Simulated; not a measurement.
# Timings for CH4BNaO: r²SCAN, CCSD(T) and more

CH4BNaO has 8 atoms, and is taken here as neutral and with spin multiplicity 1. A run at the CCSD(T)/def2-TZVP level (149 basis functions) needed 30 s, on 2 threads of an Arm Neoverse V1. Every run below took under a minute.

Neighbour distances include: Na–O 2.06 Å, Na–C 2.98 Å, Na–B 2.79 Å, B–O 1.31 Å. Single points, computed with an electronic-structure code. Each run used 2 threads of an Arm Neoverse V1.
- PBE0 (def2-TZVPD, 185 functions; also forces): 4.8 s; energy −302.73986 hartree, HOMO–LUMO gap 3.85 eV, dipole 8.22 D
- CCSD(T) (def2-TZVP, 149 functions; 4 frozen orbitals): 30 s; energy −302.46444 hartree, correlation energy −0.74013 hartree

No ratio is drawn from the two times, since the runs differ in settings.

Another geometry was used too. Neighbour distances include: Na–O 1.87 Å, Na–C 2.91 Å, Na–B 2.65 Å, B–O 1.29 Å. Single point, run with an electronic-structure code. Settings: def2-SVP (77 functions); no search from other starts. r²SCAN-D4 took 1.3 s on 2 threads of an Arm Neoverse V1. Result: energy −302.66935 hartree.

The CCSD(T)/def2-TZVP run was launched with `dft run input.yaml --threads 2 --pin off --max-ram 4350MiB --events-out events.jsonl --progress --plain --runs-dir runs`.

Times are wall-clock times, each measured once on a host shared with other jobs, which makes it rough. The times of the program are those of a development build of December 2026. Unless noted, its times include a search for a lower state from other starts. Results belong to these settings; their convergence is not shown here.
